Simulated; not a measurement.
# Si2PN: results and run times by method

Si2PN (SMILES N1=[Si]2P=[Si]12) has 4 atoms, and is taken here as neutral and with spin multiplicity 3, which need not be its ground state. A run at the r²SCAN-D4/def2-SVP level (68 basis functions) needed 5.1 s, on 1 thread of an Arm Neoverse V1.

Neighbour distances: Si–P 2.32 Å, Si–Si 2.66 Å, Si–N 1.70 Å. Single points, run with an electronic-structure code. Settings: unrestricted. Hardware for each run: 1 thread of an Arm Neoverse V1.
- r²SCAN-D4 (def2-SVP, 68 functions; no search from other starts): 5.1 s; energy −974.57226 hartree
- HF (STO-3G, 32 functions): 2.7 s; energy −961.74070 hartree

No cost ratio is given, since the runs differ in settings. ⟨S²⟩ of the unrestricted determinant reaches 2.26, against 2.00 for a pure spin state.

The r²SCAN-D4/def2-SVP run was launched with `dft run input.yaml --threads 1 --pin off --max-ram 2610MiB --events-out events.jsonl --progress --plain --runs-dir runs`.

Each time is the wall time of a single run on a shared host, where other jobs can slow it. The program was a development build of December 2026, and later builds may differ in speed. Unless noted, its times include a search for a lower state from other starts. The results hold for the settings shown, and need not be converged.
